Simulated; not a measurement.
# What PBE and PBE0 cost for Ga8Sb8H22

Ga8Sb8H22 has 38 atoms, and is taken here as neutral and with spin multiplicity 3, which need not be its ground state. A run at the PBE0-D4/def2-TZVP level (916 basis functions) took 54 s, on one NVIDIA H100 GPU and 4 threads of an AMD EPYC 7R13 (Zen 3).

Neighbour distances: Ga–Sb 2.65 to 2.72 Å, Sb–H 1.70 Å, Ga–H 1.56 to 1.57 Å. Single points, run with an electronic-structure code. Settings: def2-TZVP (916 functions); unrestricted; no search from other starts; density fitting; core potential. Each run used one NVIDIA H100 GPU and 4 threads of an AMD EPYC 7R13 (Zen 3).
- PBE-D4 (started from an earlier run): 16 s; energy −17331.98869 hartree
- PBE0-D4: 54 s; energy −17332.40678 hartree

No cost ratio is given, since the runs differ in settings.

The PBE0-D4 run was launched with `dft run in.yaml --threads 4 --pin off --events-out ev --progress --plain --max-ram 66560MiB --backend cuda --devices 0, --max-vram 37GiB`.

Times are wall-clock times, each measured once on a host shared with other jobs, which makes it rough. Other jobs may have used the GPU too. The times of the program are those of a development build of December 2026. The results hold for the settings shown, and need not be converged.
